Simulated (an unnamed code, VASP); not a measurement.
# What r²SCAN cost for La5

The system is a slab of composition La5. A relaxation of the atoms at the r²SCAN level (5 atoms, 9×9×1 k mesh) needed 4.6 min in the unnamed code, on 1 thread of an Arm Neoverse N1.

Starting cell: 5 atoms, edges of 3.817, 3.817 and 27.054 Å, angles of 90°, 90° and 120°. Relaxation of the atoms, run with the unnamed code. Settings: plane waves to 500 eV with PAW; a 9×9×1 k mesh; no spin polarisation. r²SCAN took 4.6 min on 1 thread of an Arm Neoverse N1. Result: no gap.

Another structure of this composition, at the start: 5 atoms, edges of 3.639, 3.639 and 27.007 Å, angles of 90°, 90° and 120°. Relaxation of the atoms, run with VASP 6.6.1. Settings: plane waves to 450 eV with PAW (La); a 12×12×1 k mesh; no spin polarisation; PBEsol. Result: no gap.

The r²SCAN run was launched with `dft run input.yaml --threads 1 --pin off --max-ram 2560MiB --backend cpu --events-out ev --progress --plain --runs-dir out`.

Times are wall-clock times, each measured once on a shared host, where other jobs can slow it. The unnamed code was a development build of December 2026, and later builds may differ in speed. Results belong to these settings; their convergence is not shown here.
